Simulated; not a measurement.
The cost of calculations on AlSiH2SF

AlSiH2SF (SMILES [F][Al]1[SiH2][S]1) has 6 atoms, and is taken here as neutral and with spin multiplicity 1. A run at the CCSD(T)/def2-TZVPP level (185 basis functions) finished in 34 s, on 2 threads of an Arm Neoverse V2.

Neighbour distances include: Si–S 2.22 Å, Al–S 2.15 Å, Al–Si 2.30 Å, Al–F 1.64 Å. Single points, run with an electronic-structure code. Each run used 2 threads of an Arm Neoverse V2.

Method        Basis                       Energy (hartree)  Correlation energy (hartree)  HOMO–LUMO gap (eV)  Dipole (D)  Wall time  Notes
BLYP-D4       def2-TZVPP (185 functions)  −1031.34792       –                             3.30                –           2.0 s
revPBE-D4     def2-TZVPP (185 functions)  −1031.13825       –                             3.43                –           1.9 s
B97M-V        def2-TZVPP (185 functions)  −1031.07855       –                             3.74                –           9.0 s
r²SCAN-D4     def2-TZVPP (185 functions)  −1031.22836       –                             3.90                1.29        5.5 s      also forces
CAM-B3LYP-D4  def2-TZVPP (185 functions)  −1031.34454       –                             7.33                –           3.4 s
HSE06-D4      def2-TZVPP (185 functions)  −1030.85664       –                             4.42                –           3.3 s
PBE0-D4       def2-TZVPP (185 functions)  −1030.88073       –                             5.18                –           2.8 s
PBE-QIDH      def2-TZVPP (185 functions)  −1030.60455       –                             –                   –           4.9 s      16 frozen orbitals
MP2           def2-QZVPP (327 functions)  −1029.86658       −0.66452                      –                   –           13 s       16 frozen orbitals
RPA@PBE       def2-TZVPP (185 functions)  −1030.12157       −1.00740                      –                   –           3.5 s      16 frozen orbitals
CCSD(T)       def2-TZVPP (185 functions)  −1029.83895       −0.66831                      –                   –           34 s       16 frozen orbitals

At the same numerical settings on the same kind of machine, PBE-QIDH/def2-TZVPP took about 2.4 times as long as BLYP-D4/def2-TZVPP, RPA@PBE/def2-TZVPP about 1.7 times and CCSD(T)/def2-TZVPP about 17 times. No ratio to BLYP-D4/def2-TZVPP is drawn for r²SCAN-D4/def2-TZVPP or MP2/def2-QZVPP, since the runs differ in settings.

The CCSD(T)/def2-TZVPP run was launched with:
    dft run in.yaml --threads 2 --pin off --events-out ev --progress --plain --max-ram 4352MiB

Times are wall-clock times, each measured once on a host shared with other jobs, which makes it rough. The program was a development build of December 2026, and later builds may differ in speed. Unless noted, its times include a search for a lower state from other starts. The results hold for the settings shown, and need not be converged.
